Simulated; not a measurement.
# Timings for AlGeSi2H9O3: PBE, CCSD(T) and more

AlGeSi2H9O3 has 16 atoms, and is taken here as neutral and with spin multiplicity 1. A run at the CCSD(T)/def2-TZVPP level (393 basis functions) finished in 27 s, on one NVIDIA H100 GPU and 4 threads of an AMD EPYC 7R13 (Zen 3). Every run below took under a minute.

Neighbour distances include: Ge–O 1.77 Å, Si–O 1.62 Å, Al–O 1.67 Å, Ge–H 1.54 Å. The geometry need not be a minimum. Single points, run with an electronic-structure code. Hardware for each run: one NVIDIA H100 GPU and 4 threads of an AMD EPYC 7R13 (Zen 3).

| Method | Basis | Energy (hartree) | Correlation energy (hartree) | HOMO–LUMO gap (eV) | Wall time | Notes |
| --- | --- | --- | --- | --- | --- | --- |
| BLYP-D4 | def2-TZVPP (393 functions) | −3129.93685 | – | – | 3.3 s |  |
| PBE-D4 | def2-TZVPP (393 functions) | −3128.89376 | – | – | 3.9 s |  |
| B97M-V | def2-TZVPP (393 functions) | −3129.24729 | – | – | 8.5 s |  |
| r²SCAN-D4 | def2-TZVPP (393 functions) | −3129.71033 | – | – | 3.1 s |  |
| B3LYP-D4 | def2-TZVPP (393 functions) | −3130.05052 | – | – | 11 s |  |
| PBE0-D4 | def2-TZVPP (393 functions) | −3129.03960 | – | 7.60 | 8.5 s |  |
| ωB97M-V | def2-TZVPP (393 functions) | −3129.65243 | – | – | 8.5 s |  |
| B2PLYP | def2-TZVPP (393 functions) | −3129.04142 | – | – | 10 s | 27 frozen orbitals |
| MP2 | def2-QZVPP (740 functions) | −3127.12941 | −1.62534 | – | 14 s | 27 frozen orbitals |
| RPA@PBE | def2-TZVPP (393 functions) | −3127.41385 | −2.10689 | – | 11 s | 27 frozen orbitals |
| CCSD(T) | def2-TZVPP (393 functions) | −3126.80290 | −1.37986 | – | 27 s | 27 frozen orbitals |

No ratio to PBE-D4/def2-TZVPP is drawn for the higher levels, because of different settings or a GPU on a shared host.

The CCSD(T)/def2-TZVPP run was launched with `dft run in.yaml --threads 4 --pin off --events-out ev --progress --plain --max-ram 66560MiB --backend cuda --devices 0, --max-vram 37GiB`.

Times are wall-clock times, each measured once on a host shared with other jobs, which makes it rough. Other jobs may have used the GPU too. The program was a development build of December 2026, and later builds may differ in speed. Unless noted, its times include a search for a lower state from other starts. The results hold for the settings shown, and need not be converged.
